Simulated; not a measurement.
# What PBE and r²SCAN cost for NbHg3Sb4

The system is a crystal of composition NbHg3Sb4. A run at the r²SCAN level (8 atoms, 4×4×10 k mesh) finished in 94 s, on 1 thread of an Arm Neoverse V1.

Cell: 8 atoms, space group P4/mmm, edges of 8.290, 8.290 and 3.532 Å, angles of 90°, 30.34 Å³ per atom. Single points with forces and stress, computed with an electronic-structure code. Settings: a 4×4×10 k mesh; no spin polarisation. Each run used 1 thread of an Arm Neoverse V1.
- PBE (plane waves to 420 eV with PAW; also bands on a path, DOS, Bader charges and populations): 3.5 min; no gap, pressure 0.0 GPa, largest force 0.007 eV/Å
- r²SCAN (plane waves to 500 eV with PAW): 94 s; no gap, pressure −0.7 GPa, largest force 0.204 eV/Å

No cost ratio is given, since the runs differ in settings.

The r²SCAN run was launched with `dft run input.yaml --threads 1 --pin off --max-ram 2560MiB --backend cpu --events-out ev --progress --plain --runs-dir out`.

Times are wall-clock times, each measured once on a shared host, where other jobs can slow it. The program was a development build of December 2026, and later builds may differ in speed. The results hold for the settings shown, and need not be converged.
